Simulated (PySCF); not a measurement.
# How long does PBE0 take for C11H14SSi?

C11H14SSi (SMILES C[Si](C)(C)c1cccc2sccc12) has 27 atoms, and is taken here as neutral and with spin multiplicity 1. A run at the PBE0/6-31G* level (218 basis functions) took 26 s in PySCF, on 1 thread of an Arm Neoverse V2. Every run below took under five minutes.

Neighbour distances: C–S 1.73 to 1.74 Å, Si–C 1.90 to 1.91 Å, C–C 1.35 to 1.43 Å, C–H 1.07 to 1.09 Å. Single point, run with PySCF 2.14.0 (with in-house routines). Settings: 6-31G* (218 functions); density fitting. PBE0 took 26 s on 1 thread of an Arm Neoverse V2. Result: energy −1114.51193 hartree, HOMO–LUMO gap 5.51 eV, dipole 0.87 D.

The geometry is the same as above. NMR calculation, run with PySCF 2.14.0 (with in-house routines). Settings: 6-31G* (218 functions); density fitting. KT3 took 85 s on 1 thread of an Arm Neoverse V2. Result: mean C shielding 109.6 ppm, mean H shielding 29.75 ppm, HOMO–LUMO gap 3.82 eV.

Each time is the wall time of a single run on a shared host, where other jobs can slow it. Results belong to these settings; their convergence is not shown here.
